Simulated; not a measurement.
Timings for CH3GaS: PBE, CCSD(T) and more

CH3GaS has 6 atoms, and is taken here as neutral and with spin multiplicity 1. A run at the CCSD(T)/def2-TZVPP level (163 basis functions) finished in 24 s, on 4 threads of an Intel Xeon at 2.5 GHz. Every run below took under a minute.

Neighbour distances: Ga–S 2.01 Å, Ga–C 1.93 Å, C–H 1.09 Å. The geometry need not be a minimum. Single points, computed with an electronic-structure code. Each one ran with 4 threads of an Intel Xeon at 2.5 GHz.

Method     Basis                       Energy (hartree)  Correlation energy (hartree)  HOMO–LUMO gap (eV)  Wall time  Notes
BLYP-D4    def2-TZVPP (163 functions)  −2363.07964       –                             –                   1.7 s
PBE-D4     def2-TZVPP (163 functions)  −2362.50828       –                             –                   1.8 s
B97M-V     def2-TZVPP (163 functions)  −2362.55199       –                             –                   4.6 s
r²SCAN-D4  def2-TZVPP (163 functions)  −2362.96013       –                             –                   2.9 s
B3LYP-D4   def2-TZVPP (163 functions)  −2363.09905       –                             –                   2.7 s
PBE0-D4    def2-TZVPP (163 functions)  −2362.58252       –                             6.02                2.6 s
ωB97M-V    def2-TZVPP (163 functions)  −2362.86937       –                             –                   7.0 s
PBE-QIDH   def2-TZVPP (163 functions)  −2362.14875       –                             –                   5.0 s      15 frozen orbitals
MP2        def2-QZVPP (306 functions)  −2361.34953       −0.84158                      –                   17 s       15 frozen orbitals
RPA@PBE    def2-TZVPP (163 functions)  −2361.31987       −0.91527                      –                   4.1 s      15 frozen orbitals
CCSD(T)    def2-TZVPP (163 functions)  −2361.07025       −0.61496                      –                   24 s       15 frozen orbitals

On like hardware and at like settings, PBE-QIDH/def2-TZVPP took about 2.7 times as long as PBE-D4/def2-TZVPP, RPA@PBE/def2-TZVPP about 2.3 times and CCSD(T)/def2-TZVPP about 13 times. No ratio to PBE-D4/def2-TZVPP is drawn for MP2/def2-QZVPP, since the runs differ in settings.

The CCSD(T)/def2-TZVPP run was launched with:
    dft run in.yaml --threads 4 --pin off --events-out ev --progress --plain --max-ram 9574MiB

Times are wall-clock times, each measured once on a host shared with other jobs, which makes it rough. The times of the program are those of a development build of December 2026. Unless noted, its times include a search for a lower state from other starts. Results belong to these settings; their convergence is not shown here.
